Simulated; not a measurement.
The cost of calculations on C2HFN2S

C2HFN2S (SMILES Fc1nncs1) has 7 atoms, and is taken here as neutral and with spin multiplicity 1. A run at the CCSD(T)/def2-SVP level (93 basis functions) finished in 7.5 s, on 2 threads of an Intel Xeon at 2.7 GHz. Every run below took under ten seconds.

Neighbour distances include: C–S 1.75 Å, C–F 1.31 Å, N–N 1.36 Å, C–N 1.29 to 1.30 Å. Single points, computed with an electronic-structure code. Each run used 2 threads of an Intel Xeon at 2.7 GHz.

Method   Basis                       Energy (hartree)  Correlation energy (hartree)  Wall time  Notes
MP2      def2-TZVPP (211 functions)  −683.36906        −1.12160                      7.2 s      10 frozen orbitals
CCSD(T)  def2-SVP (93 functions)     −682.70805        −0.94762                      7.5 s      10 frozen orbitals

No cost ratio is given, since the runs differ in settings.

Another geometry was used too. Neighbour distances include: C–S 1.74 to 1.76 Å, C–F 1.31 Å, N–N 1.32 Å, C–N 1.28 Å. Single point, computed with an electronic-structure code. Settings: def2-SVP (93 functions); no search from other starts. r²SCAN-D4 took 1.4 s on 2 threads of an Intel Xeon at 2.7 GHz. Result: energy −683.79243 hartree.

The CCSD(T)/def2-SVP run was launched with:
    dft run input.yaml --threads 2 --pin off --max-ram 4350MiB --events-out events.jsonl --progress --plain --runs-dir runs

Each time is the wall time of a single run on a shared host, where other jobs can slow it. The program was a development build of December 2026, and later builds may differ in speed. Unless noted, its times include a search for a lower state from other starts. Results belong to these settings; their convergence is not shown here.
